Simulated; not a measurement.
# Timings for As5: PBE, MP2 and more

As5 has 5 atoms, and is taken here with a charge of −1 and with spin multiplicity 1. A run at the MP2/def2-TZVPD level (270 basis functions) took 17 s, on 4 threads of an Arm Neoverse V2, building on an earlier run. Every run below took under a minute.

Neighbour distances: As–As 2.46 to 2.53 Å. Single points, computed with an electronic-structure code. Settings: def2-TZVPD (270 functions); no search from other starts; started from an earlier run. Each run used 4 threads of an Arm Neoverse V2.

| Method | Energy (hartree) | Correlation energy (hartree) | HOMO–LUMO gap (eV) | Wall time | Notes |
| --- | --- | --- | --- | --- | --- |
| PBE-D4 | −11177.91203 | – | 0.97 | 8.0 s | also forces |
| revPBE-D4 | −11178.70157 | – | 1.00 | 6.5 s |  |
| B97M-V | −11177.46951 | – | 1.31 | 26 s |  |
| r²SCAN-D4 | −11179.51590 | – | 1.24 | 14 s |  |
| PBE0-D4 | −11178.21340 | – | 2.43 | 23 s |  |
| MP2 | −11172.44731 | −1.33229 | – | 17 s | 45 frozen orbitals |

No ratio to PBE-D4 is drawn for the higher levels, since the runs differ in settings. The highest filled level lies above zero in at least one run, where the extra charge is then held only by the finite basis.

The MP2 run was launched with `dft run in.yaml --threads 4 --pin off --events-out ev --progress --plain --max-ram 4787MiB`.

Times are wall-clock times, each measured once on a host shared with other jobs, which makes it rough. The times of the program are those of a development build of December 2026. The results hold for the settings shown, and need not be converged.
